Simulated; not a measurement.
# Timings for GeSi2H8O2: HF and r²SCAN

GeSi2H8O2 (SMILES [OH][GeH2][SiH2]O[SiH3]) has 13 atoms, and is taken here as neutral and with spin multiplicity 1. A run at the r²SCAN-D4/def2-SVP level (136 basis functions) took 1.5 s, on 2 threads of an Intel Xeon 6975P-C (Granite Rapids). Every run below took under ten seconds.

Neighbour distances include: Ge–Si 2.33 Å, Ge–O 1.77 Å, Si–O 1.62 Å, Ge–H 1.53 Å. Single points, computed with an electronic-structure code. Each one ran with 2 threads of an Intel Xeon 6975P-C (Granite Rapids).
- r²SCAN-D4 (def2-SVP, 136 functions; no search from other starts): 1.5 s; energy −2810.62046 hartree, HOMO–LUMO gap 5.47 eV
- HF (STO-3G, 54 functions): 0.24 s; energy −2775.35632 hartree

No cost ratio is given, since the runs differ in settings.

The r²SCAN-D4/def2-SVP run was launched with `dft run input.yaml --threads 2 --pin off --max-ram 6090MiB --events-out events.jsonl --progress --plain --runs-dir runs`.

Each time is the wall time of a single run on a host shared with other jobs, which makes it rough. The times of the program are those of a development build of December 2026. Unless noted, its times include a search for a lower state from other starts. Results belong to these settings; their convergence is not shown here.
